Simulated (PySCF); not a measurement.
# What KT2 and PBE0 cost for B2As2H4Cl4

B2As2H4Cl4 has 12 atoms, and is taken here as neutral and with spin multiplicity 1. An NMR calculation at the PBE0/pcSseg-1 level (232 basis functions) needed 76 s in PySCF, on 1 thread of an Arm Neoverse V1.

Neighbour distances: As–As 2.94 Å, B–As 2.12 to 2.13 Å, B–Cl 1.81 Å, As–H 1.50 Å. NMR calculations, computed with PySCF 2.14.0 (with in-house routines). Settings: pcSseg-1 (232 functions); density fitting. Hardware for each run: 1 thread of an Arm Neoverse V1.
- KT2: 64 s; mean H shielding 26.08 ppm, HOMO–LUMO gap 4.02 eV
- PBE0 (also field gradients and fields on a grid): 76 s; mean H shielding 26.23 ppm, HOMO–LUMO gap 5.99 eV

No ratio is drawn from the two times, since the runs differ in settings.

Times are wall-clock times, each measured once on a host shared with other jobs, which makes it rough. Results belong to these settings; their convergence is not shown here.
